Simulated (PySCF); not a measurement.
# What KT2 and PBE0 cost for C5H3BF2

C5H3BF2 (SMILES BC#CC#CC(F)F) has 11 atoms, and is taken here as neutral and with spin multiplicity 1. An NMR calculation at the PBE0/pcSseg-1 level (151 basis functions) needed 42 s in PySCF, on 1 thread of an Arm Neoverse N1. Every run below took under a minute.

Neighbour distances include: C–F 1.36 Å, C–C 1.21 to 1.45 Å, B–C 1.49 Å, C–H 1.11 Å. NMR calculation with field gradients, a triplet excitation and fields on a grid, run with PySCF 2.14.0 (with in-house routines). Settings: pcSseg-1 (151 functions); density fitting. PBE0 took 42 s on 1 thread of an Arm Neoverse N1. Result: mean C shielding 79.2 ppm, mean H shielding 24.87 ppm, HOMO–LUMO gap 4.73 eV.

Neighbour distances include: C–F 1.36 Å, C–C 1.21 to 1.45 Å, B–C 1.49 Å, C–H 1.11 Å. NMR calculation, computed with PySCF 2.14.0 (with in-house routines). Settings: pcSseg-1 (151 functions); density fitting; continuum solvent, tetrahydrofuran. KT2 took 12 s on 1 thread of an Intel Xeon 6975P-C (Granite Rapids). Result: mean C shielding 81.9 ppm, mean H shielding 24.69 ppm, HOMO–LUMO gap 2.86 eV.

Each time is the wall time of a single run on a host shared with other jobs, which makes it rough. Results belong to these settings; their convergence is not shown here.
